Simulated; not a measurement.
# Timings for CoHCl: PBE, CCSDT(Q) and more

CoHCl has 3 atoms, and is taken here as neutral and with spin multiplicity 6, which need not be its ground state. A run at the CCSDT(Q)/def2-SVP level (54 basis functions) needed 3.2 min, on 1 thread of an Arm Neoverse V1. Every run below took under five minutes.

Neighbour distances: Co–Cl 2.15 Å, Co–H 1.57 Å. Single points, computed with an electronic-structure code. Settings: def2-SVP (54 functions); unrestricted. Each run used 1 thread of an Arm Neoverse V1.

| Method | Energy (hartree) | Correlation energy (hartree) | Wall time | Notes |
| --- | --- | --- | --- | --- |
| BLYP | −1843.11350 | – | 19 s |  |
| PBE | −1842.61445 | – | 21 s |  |
| B97M-V | −1842.63247 | – | 75 s |  |
| r²SCAN | −1843.00622 | – | 43 s |  |
| HF | −1840.97768 | – | 7.5 s |  |
| B3LYP | −1843.08986 | – | 5.5 s |  |
| PBE0 | −1842.65201 | – | 6.0 s |  |
| ωB97M-V | −1842.91426 | – | 50 s |  |
| B2PLYP | −1842.55883 | – | 11 s | 14 frozen orbitals |
| RPA@PBE | −1841.46905 | −0.62026 | 24 s | 14 frozen orbitals |
| CCSD(T) | −1841.29238 | −0.31470 | 76 s | 14 frozen orbitals |
| CCSDT(Q) | −1841.29936 | −0.32167 | 3.2 min | 14 frozen orbitals |

No ratio to PBE is drawn for the higher levels, because of searches for a lower state. CCSDT(Q) lies 6.98 millihartree below CCSD(T). The T1 diagnostic reaches 0.071, so coupled cluster is less dependable here than usual.

The CCSDT(Q) run was launched with `dft run in.yaml --threads 1 --pin off --events-out ev --progress --plain --max-ram 2393MiB`.

Times are wall-clock times, each measured once on a host shared with other jobs, which makes it rough. The program was a development build of December 2026, and later builds may differ in speed. Unless noted, its times include a search for a lower state from other starts. The results hold for the settings shown, and need not be converged.
